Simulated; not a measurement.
# Timings for FeSi48C47: PBEsol and HSE06

The system is a supercell of composition FeSi48C47 with a charge of +1 per cell. A run at the HSE06 level (96 atoms, 1×1×1 shifted k mesh) finished in 2.5 min, on one NVIDIA H100 GPU and 2 threads of an AMD EPYC 7R13 (Zen 3). Every run below took under five minutes.

Cell: 96 atoms, edges of 9.234, 10.663 and 10.076 Å, angles of 90°, 10.33 Å³ per atom. Single point with forces, populations and analysis of states, run with an electronic-structure code. Settings: plane waves to 420 eV with PAW; a 1×1×1 shifted k mesh; spin-polarised; symmetry off. HSE06 took 2.5 min on one NVIDIA H100 GPU and 2 threads of an AMD EPYC 7R13 (Zen 3). Result: largest force 0.320 eV/Å.

At one k point in this cell, the results of HSE06 may be off.

Starting cell: 96 atoms, edges of 9.234, 10.663 and 10.076 Å, angles of 90°, 10.33 Å³ per atom. Its atoms' positions may differ from those above. Relaxation of the atoms, run with an electronic-structure code. Further output: populations. Settings: plane waves to 420 eV with PAW; a 1×1×1 shifted k mesh; spin-polarised; symmetry off. PBEsol took 85 s on one NVIDIA H100 GPU and 2 threads of an AMD EPYC 7R13 (Zen 3). Result: gap 0.99 eV, net moment 1.00 μB.

The HSE06 run was launched with `dft run in.yaml --threads 2 --pin off --max-ram 30400MiB --runs-dir r --events-out ev --progress --plain --backend cuda --devices 0, --max-vram 18GiB`.

Each time is the wall time of a single run on a host shared with other jobs, which makes it rough. Other jobs may have used the GPU too. The times of the program are those of a development build of December 2026. With spin, its times can include a search for a lower state. Gaps lie between the cell's highest filled and lowest empty level on the k mesh. The results hold for the settings shown, and need not be converged.
